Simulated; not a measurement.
# C3H10Se3Si: results and run times by method

C3H10Se3Si has 17 atoms, and is taken here with a charge of +1 and with spin multiplicity 2. A run at the RPA@HF/cc-pVTZ level (393 basis functions) took 40 s, on one NVIDIA H100 GPU and 4 threads of an AMD EPYC 7R13 (Zen 3). Every run below took under a minute.

Neighbour distances: Si–Se 2.26 to 2.27 Å, C–Se 1.96 Å, Si–H 1.49 Å, C–H 1.09 Å. Single points, run with an electronic-structure code. Settings: unrestricted.
- B2GP-PLYP (6-31G*, 176 functions; 35 frozen orbitals): 27 s on 4 threads of an AMD EPYC 7R13 (Zen 3); energy −7611.42491 hartree
- MP2 (aug-pcseg-2, 595 functions; no frozen orbitals): 38 s on one NVIDIA H100 GPU and 4 threads of an AMD EPYC 7R13 (Zen 3); energy −7609.35756 hartree, correlation energy −1.55971 hartree
- RPA@HF (cc-pVTZ, 393 functions; 35 frozen orbitals): 40 s on one NVIDIA H100 GPU and 4 threads of an AMD EPYC 7R13 (Zen 3); energy −7609.41055 hartree, correlation energy −1.52590 hartree

No ratio to B2GP-PLYP/6-31G* is drawn for MP2/aug-pcseg-2 or RPA@HF/cc-pVTZ, since the runs differ in hardware and settings.

The RPA@HF/cc-pVTZ run was launched with `dft run in.yaml --threads 4 --pin off --events-out ev --progress --plain --max-ram 46080MiB --backend cuda --devices 0, --max-vram 37GiB`.

Times are wall-clock times, each measured once on a host shared with other jobs, which makes it rough. Other jobs may have used the GPU too. The times of the program are those of a development build of December 2026. Unless noted, its times include a search for a lower state from other starts. The results hold for the settings shown, and need not be converged.
